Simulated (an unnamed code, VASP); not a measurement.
# The cost of calculations on Ga8Sb3As5

The system is a periodic cell of composition Ga8Sb3As5. A run at the HSE06 level (64 atoms, 1×1×1 k mesh) finished in 72 s in the unnamed code, on one NVIDIA GB300 GPU and 8 threads of an Arm Neoverse V2.

Cell: 64 atoms, space group P1, edges of 11.683 Å, angles of 90°, 24.91 Å³ per atom. Single point with forces, populations and analysis of states, computed with the unnamed code. Settings: plane waves to 420 eV with PAW; a 1×1×1 k mesh; no spin polarisation. HSE06 took 72 s on one NVIDIA GB300 GPU and 8 threads of an Arm Neoverse V2. Result: gap 0.71 eV, largest force 0.064 eV/Å.

The cell is the same as above. Single point with forces and stress, run with VASP 6.6.1. Settings: plane waves to 500 eV with PAW (As, Ga_d, Sb); a 1×1×1 shifted k mesh; no spin polarisation; PBEsol with 1 MPI rank on an AMD EPYC (Zen 5). Result: gap 1.01 eV, pressure 0.1 GPa, largest force 0.035 eV/Å.

Times are wall-clock times, each measured once on a shared host, where other jobs can slow it. Other jobs may have used the GPU too. The unnamed code was a development build of December 2026, and later builds may differ in speed. Gaps are read on the k mesh, which can miss the band edges. Results belong to these settings; their convergence is not shown here.
